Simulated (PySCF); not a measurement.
# How long does PBE0 take for C2H8B3NO3?

C2H8B3NO3 (SMILES CN(C)B1OBOBO1) has 17 atoms, and is taken here as neutral and with spin multiplicity 1. An NMR calculation at the PBE0/pcSseg-1 level (193 basis functions) finished in 53 s in PySCF, on 1 thread of an Arm Neoverse N1. Every run below took under five minutes.

Neighbour distances include: C–N 1.44 Å, B–O 1.36 to 1.39 Å, B–N 1.40 Å, C–H 1.10 to 1.11 Å. NMR calculations, computed with PySCF 2.14.0 (with in-house routines). Settings: pcSseg-1 (193 functions); density fitting. Each one ran with 1 thread of an Arm Neoverse N1.
- PBE0 (continuum solvent, chloroform): 53 s; mean C shielding 148.8 ppm, mean H shielding 28.03 ppm, HOMO–LUMO gap 6.78 eV
- ωB97X-D: 67 s; mean C shielding 148.4 ppm, mean H shielding 28.21 ppm, HOMO–LUMO gap 10.73 eV

No cost ratio is given, since the runs differ in settings.

Times are wall-clock times, each measured once on a shared host, where other jobs can slow it. The results hold for the settings shown, and need not be converged.
